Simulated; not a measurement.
What HF and r²SCAN cost for C3H6Li

C3H6Li has 10 atoms, and is taken here with a charge of +1 and with spin multiplicity 1. A run at the r²SCAN-D4/def2-SVP level (81 basis functions) needed 2.0 s, on 1 thread of an Arm Neoverse V1. Every run below took under ten seconds.

Neighbour distances: C–C 1.21 to 1.44 Å, Li–C 2.18 to 2.42 Å, C–H 1.06 to 1.09 Å. No bond of normal length joins C3H4Li, H and H, which come within 0.84 Å. Single points, computed with an electronic-structure code. Each one ran with 1 thread of an Arm Neoverse V1.

Method     Basis                    Energy (hartree)  Wall time  Notes
r²SCAN-D4  def2-SVP (81 functions)  −124.96790        2.0 s      no search from other starts
HF         STO-3G (26 functions)    −122.76223        0.14 s

No cost ratio is given, since the runs differ in settings.

The r²SCAN-D4/def2-SVP run was launched with:
    dft run input.yaml --threads 1 --pin off --max-ram 2610MiB --events-out events.jsonl --progress --plain --runs-dir runs

Each time is the wall time of a single run on a shared host, where other jobs can slow it. The program was a development build of December 2026, and later builds may differ in speed. Unless noted, its times include a search for a lower state from other starts. The results hold for the settings shown, and need not be converged.
